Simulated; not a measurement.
What PBE and PBE0 cost for C64H62

C64H62 has 126 atoms, and is taken here as neutral and with spin multiplicity 3, which need not be its ground state. A run at the PBE0-D4/def2-SVP level (1206 basis functions) took 55 s, on one NVIDIA H100 GPU and 11 threads of an AMD EPYC 7R13 (Zen 3). Every run below took under a minute.

Neighbour distances: C–C 1.53 to 1.59 Å, C–H 1.10 to 1.11 Å. Single points, computed with an electronic-structure code. Settings: def2-SVP (1206 functions); unrestricted; no search from other starts; density fitting. Each one ran with one NVIDIA H100 GPU and 11 threads of an AMD EPYC 7R13 (Zen 3).

Method   Energy (hartree)  Wall time  Notes
PBE-D4   −2471.51835       19 s       started from an earlier run
PBE0-D4  −2471.88478       55 s

No cost ratio is given, since the runs differ in settings.

The PBE0-D4 run was launched with:
    dft run in.yaml --threads 11 --pin off --events-out ev --progress --plain --max-ram 110592MiB --backend cuda --devices 0, --max-vram 75GiB

Times are wall-clock times, each measured once on a host shared with other jobs, which makes it rough. The program was a development build of December 2026, and later builds may differ in speed. Results belong to these settings; their convergence is not shown here.
